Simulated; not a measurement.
# AlH2Cl3: results and run times by method

AlH2Cl3 has 6 atoms, and is taken here as neutral and with spin multiplicity 1. A geometry optimisation at the B3LYP-D4/def2-SVP level (82 basis functions) finished in 11 s, on 2 threads of an Intel Xeon Platinum 8488C (Sapphire Rapids). Every run below took under a minute.

Neighbour distances at the start: Al–Cl 2.09 Å, Cl–H 1.31 Å, Al–H 1.54 Å. No bond of normal length joins AlHCl2 and HCl, which come within 1.92 Å. Geometry optimisation, run with an electronic-structure code. Settings: def2-SVP (82 functions). B3LYP-D4 took 11 s on 2 threads of an Intel Xeon Platinum 8488C (Sapphire Rapids). Result: energy −1623.93745 hartree, dipole 3.90 D.

Neighbour distances at the start: Al–Cl 2.09 Å, Cl–H 1.32 Å, Al–H 1.56 Å. No bond of normal length joins AlHCl2 and HCl, which come within 1.87 Å. Geometry optimisation, run with an electronic-structure code. Settings: 6-31G* (80 functions). HF took 49 s on 1 thread of an Intel Xeon 6975P-C (Granite Rapids). Result: energy −1621.65951 hartree, dipole 2.67 D.

The B3LYP-D4/def2-SVP run was launched with `dft run input.yaml --threads 2 --pin off --max-ram 3072MiB --backend cpu --events-out ev --progress --plain --runs-dir out`.

Each time is the wall time of a single run on a host shared with other jobs, which makes it rough. The times of the program are those of a development build of December 2026. Unless noted, its times include a search for a lower state from other starts. The results hold for the settings shown, and need not be converged.
